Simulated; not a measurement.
# What r²SCAN and CCSD(T) cost for C4H4F3NOSi

C4H4F3NOSi (SMILES FC(F)(F)c1ncoc1[SiH3]) has 14 atoms, and is taken here as neutral and with spin multiplicity 1. A run at the CCSD(T)/def2-SVP level (164 basis functions) finished in 3.9 min, on 2 threads of an Intel Xeon at 2.5 GHz (Skylake/Cascade Lake). Every run below took under five minutes.

Neighbour distances include: Si–C 1.88 Å, C–F 1.33 to 1.35 Å, C–O 1.35 to 1.37 Å, C–N 1.30 to 1.37 Å. Single points, computed with an electronic-structure code. Each run used 2 threads of an Intel Xeon at 2.5 GHz (Skylake/Cascade Lake).

| Method | Basis | Energy (hartree) | Correlation energy (hartree) | Wall time | Notes |
| --- | --- | --- | --- | --- | --- |
| MP2 | def2-TZVPP (377 functions) | −872.50933 | −1.91166 | 70 s | 14 frozen orbitals |
| CCSD(T) | def2-SVP (164 functions) | −871.38764 | −1.59214 | 3.9 min | 14 frozen orbitals |

No cost ratio is given, since the runs differ in settings.

Another geometry was used too. Neighbour distances include: Si–C 1.89 Å, C–F 1.33 to 1.35 Å, C–O 1.33 to 1.35 Å, C–N 1.29 to 1.36 Å. Single point, run with an electronic-structure code. Settings: def2-SVP (164 functions); no search from other starts. r²SCAN-D4 took 8.7 s on 2 threads of an Intel Xeon at 2.5 GHz (Skylake/Cascade Lake). Result: energy −872.98301 hartree, HOMO–LUMO gap 5.06 eV.

The CCSD(T)/def2-SVP run was launched with `dft run input.yaml --threads 2 --pin off --max-ram 5220MiB --events-out events.jsonl --progress --plain --runs-dir runs`.

Each time is the wall time of a single run on a host shared with other jobs, which makes it rough. The times of the program are those of a development build of December 2026. Unless noted, its times include a search for a lower state from other starts. Results belong to these settings; their convergence is not shown here.
